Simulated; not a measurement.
# How long does CCSD(T) take for C4H7BO2Se?

C4H7BO2Se (SMILES OB(O)C1=C[Se]CC1) has 15 atoms, and is taken here as neutral and with spin multiplicity 1. A run at the CCSD(T)/def2-SVP level (165 basis functions) took 86 s, on 4 threads of an Arm Neoverse V1. Every run below took under five minutes.

Neighbour distances include: C–Se 1.90 to 1.99 Å, B–O 1.37 Å, C–C 1.35 to 1.54 Å, B–C 1.56 Å. Single points, computed with an electronic-structure code. Each run used 4 threads of an Arm Neoverse V1.
- MP2 (def2-TZVPP, 363 functions; 16 frozen orbitals): 17 s; energy −2731.53485 hartree, correlation energy −1.49804 hartree
- CCSD(T) (def2-SVP, 165 functions; 16 frozen orbitals): 86 s; energy −2730.66690 hartree, correlation energy −1.31172 hartree

No cost ratio is given, since the runs differ in settings.

Another geometry was used too. Neighbour distances include: C–Se 1.88 to 1.98 Å, B–O 1.36 Å, C–C 1.33 to 1.53 Å, B–C 1.56 Å. Single point, run with an electronic-structure code. Settings: def2-SVP (165 functions); no search from other starts. r²SCAN-D4 took 2.8 s on 4 threads of an Arm Neoverse V1. Result: energy −2732.86552 hartree.

The CCSD(T)/def2-SVP run was launched with `dft run input.yaml --threads 4 --pin off --max-ram 7830MiB --events-out events.jsonl --progress --plain --runs-dir runs`.

Times are wall-clock times, each measured once on a shared host, where other jobs can slow it. The program was a development build of December 2026, and later builds may differ in speed. Unless noted, its times include a search for a lower state from other starts. The results hold for the settings shown, and need not be converged.
